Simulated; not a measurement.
# Timings for CaI2: PBE, CCSD(T) and more

CaI2 has 3 atoms, and is taken here with a charge of +1 and with spin multiplicity 4, which need not be its ground state. A run at the CCSD(T)/def2-TZVPP level (136 basis functions) took 46 s, on 4 threads of an Arm Neoverse V1, building on an earlier run. Every run below took under a minute.

Neighbour distances: I–I 3.06 Å, Ca–I 3.31 Å. Single points, computed with an electronic-structure code. Settings: unrestricted; no search from other starts; core potential; started from an earlier run. Hardware for each run: 4 threads of an Arm Neoverse V1.

| Method | Basis | Energy (hartree) | Correlation energy (hartree) | Wall time | Notes |
| --- | --- | --- | --- | --- | --- |
| PBE-D4 | def2-TZVP (136 functions) | −1272.51143 | – | 2.4 s |  |
| B97M-V | def2-TZVP (136 functions) | −1272.54771 | – | 10 s |  |
| r²SCAN-D4 | def2-TZVP (136 functions) | −1272.94569 | – | 7.0 s |  |
| LC-ωPBE | def2-TZVP (136 functions) | −1272.64219 | – | 12 s |  |
| PBE0-D4 | def2-TZVP (136 functions) | −1272.59922 | – | 4.1 s |  |
| r²SCANh-D4 | def2-TZVP (136 functions) | −1272.92311 | – | 7.5 s |  |
| MP2 | def2-TZVP (136 functions) | −1271.01184 | −1.13822 | 3.8 s | 13 frozen orbitals |
| RPA@PBE | def2-TZVP (136 functions) | −1271.34903 | −1.52625 | 4.5 s | 13 frozen orbitals |
| CCSD(T) | def2-TZVPP (136 functions) | −1271.00607 | −1.13244 | 46 s | 13 frozen orbitals |

No ratio to PBE-D4/def2-TZVP is drawn for the higher levels, because of different settings or a start from an earlier run.

The CCSD(T)/def2-TZVPP run was launched with `dft run in.yaml --threads 4 --pin off --events-out ev --progress --plain --max-ram 3916MiB`.

Times are wall-clock times, each measured once on a host shared with other jobs, which makes it rough. The program was a development build of December 2026, and later builds may differ in speed. The results hold for the settings shown, and need not be converged.
